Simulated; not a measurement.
# CAlO at 12 levels of theory: results, times and hardware

CAlO has 3 atoms, and is taken here with a charge of +1 and with spin multiplicity 5, which need not be its ground state. A run at the CCSDT(Q)/cc-pVTZ level (94 basis functions) finished in 21 s, on one NVIDIA H100 GPU and 2 threads of an AMD EPYC 7R13 (Zen 3). Every run below took under a minute.

Neighbour distances: Al–O 1.82 Å, C–O 1.18 Å. Single points, run with an electronic-structure code.

| Method | Basis | Energy (hartree) | Correlation energy (hartree) | Wall time | Hardware | Notes |
| --- | --- | --- | --- | --- | --- | --- |
| PBE | cc-pVTZ (94 functions) | −354.97193 | – | 1.4 s | 1 × NVIDIA H100 + 2 threads, AMD EPYC 7R13 (Zen 3) | unrestricted |
| B97M-V | cc-pVTZ (94 functions) | −355.14154 | – | 2.4 s | 1 × NVIDIA H100 + 2 threads, AMD EPYC 7R13 (Zen 3) | unrestricted |
| r²SCAN | cc-pVTZ (94 functions) | −355.16314 | – | 2.0 s | 1 × NVIDIA H100 + 2 threads, AMD EPYC 7R13 (Zen 3) | unrestricted; also forces |
| HF | cc-pVTZ (94 functions) | −354.20920 | – | 5.5 s | 1 thread, AMD EPYC 7R13 (Zen 3) | unrestricted |
| B3LYP | cc-pVTZ (94 functions) | −355.23766 | – | 1.6 s | 1 × NVIDIA H100 + 2 threads, AMD EPYC 7R13 (Zen 3) | unrestricted |
| PBE0 | cc-pVTZ (94 functions) | −354.98601 | – | 2.2 s | 1 × NVIDIA H100 + 2 threads, AMD EPYC 7R13 (Zen 3) | unrestricted; also forces |
| ωB97M-V | cc-pVTZ (94 functions) | −355.16060 | – | 3.1 s | 1 × NVIDIA H100 + 2 threads, AMD EPYC 7R13 (Zen 3) | unrestricted; also forces |
| B2PLYP | cc-pVTZ (94 functions) | −355.02247 | – | 1.8 s | 1 × NVIDIA H100 + 2 threads, AMD EPYC 7R13 (Zen 3) | 7 frozen orbitals; unrestricted |
| MP2 | cc-pVDZ (46 functions) | −354.42765 | −0.26154 | 2.6 s | 1 thread, Arm Neoverse V2 | no frozen orbitals; unrestricted |
| RPA@PBE | cc-pVTZ (94 functions) | −354.75477 | −0.59104 | 1.9 s | 1 × NVIDIA H100 + 2 threads, AMD EPYC 7R13 (Zen 3) | 7 frozen orbitals; unrestricted |
| BCCD(T) | cc-pVTZ (94 functions) | −354.56956 | −0.37228 | 13 s | 1 × NVIDIA H100 + 2 threads, AMD EPYC 7R13 (Zen 3) | 7 frozen orbitals; restricted open-shell |
| CCSDT(Q) | cc-pVTZ (94 functions) | −354.57273 | −0.37545 | 21 s | 1 × NVIDIA H100 + 2 threads, AMD EPYC 7R13 (Zen 3) | 7 frozen orbitals; restricted open-shell |

No ratio to PBE/cc-pVTZ is drawn for the higher levels, because of different hardware or settings or searches for a lower state. The T1 diagnostic reaches 0.095, so coupled cluster is less dependable here than usual.

The CCSDT(Q)/cc-pVTZ run was launched with `dft run in.yaml --threads 2 --pin off --events-out ev --progress --plain --max-ram 15360MiB --backend cuda --devices 0, --max-vram 18GiB`.

Each time is the wall time of a single run on a shared host, where other jobs can slow it. Other jobs may have used the GPU too. The program was a development build of December 2026, and later builds may differ in speed. Unless noted, its times include a search for a lower state from other starts. Results belong to these settings; their convergence is not shown here.
